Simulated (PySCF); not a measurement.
# What CAM-B3LYP and PBE0 cost for C5H10O3Si

C5H10O3Si (SMILES CC(=O)O[SiH]1CCCO1) has 19 atoms, and is taken here as neutral and with spin multiplicity 1. An NMR calculation at the PBE0/pcSseg-1 level (210 basis functions) took 38 s in PySCF, on 1 thread of an Arm Neoverse V1. Every run below took under a minute.

Neighbour distances include: Si–O 1.67 to 1.73 Å, Si–C 1.87 Å, C–O 1.21 to 1.42 Å, C–C 1.50 to 1.54 Å. NMR calculations, run with PySCF 2.14.0 (with in-house routines). Settings: pcSseg-1 (210 functions); density fitting. Hardware for each run: 1 thread of an Arm Neoverse V1.

| Method | Mean C shielding (ppm) | Mean H shielding (ppm) | HOMO–LUMO gap (eV) | Wall time | Notes |
| --- | --- | --- | --- | --- | --- |
| CAM-B3LYP | 118.7 | 28.92 | 10.68 | 49 s |  |
| PBE0 | 121.2 | 28.72 | 8.07 | 38 s | continuum solvent, chloroform; also field gradients |

No cost ratio is given, since the runs differ in settings.

Times are wall-clock times, each measured once on a shared host, where other jobs can slow it. The results hold for the settings shown, and need not be converged.
